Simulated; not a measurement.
# How long does PBE0 take for C2H6BeO2?

C2H6BeO2 has 11 atoms, and is taken here with a charge of −1 and with spin multiplicity 2. A run at the PBE0-D4/def2-TZVPD level (230 basis functions) finished in 10 s, on 4 threads of an Arm Neoverse V1, building on an earlier run.

Neighbour distances: C–O 1.37 Å, Be–O 1.40 Å, C–H 1.11 Å. Single points, run with an electronic-structure code. Settings: def2-TZVPD (230 functions); unrestricted; no search from other starts; started from an earlier run. Each one ran with 4 threads of an Arm Neoverse V1.
- PBE-D4: 8.0 s; energy −244.88091 hartree
- r²SCAN-D4: 18 s; energy −245.04045 hartree
- PBE0-D4: 10 s; energy −244.89329 hartree

No ratio to PBE-D4 is drawn for r²SCAN-D4 or PBE0-D4, because of a start from an earlier run. The highest filled level lies above zero in at least one run, where the extra charge is then held only by the finite basis.

The PBE0-D4 run was launched with `dft run in.yaml --threads 4 --pin off --events-out ev --progress --plain --max-ram 3916MiB`.

Each time is the wall time of a single run on a host shared with other jobs, which makes it rough. The program was a development build of December 2026, and later builds may differ in speed. Results belong to these settings; their convergence is not shown here.
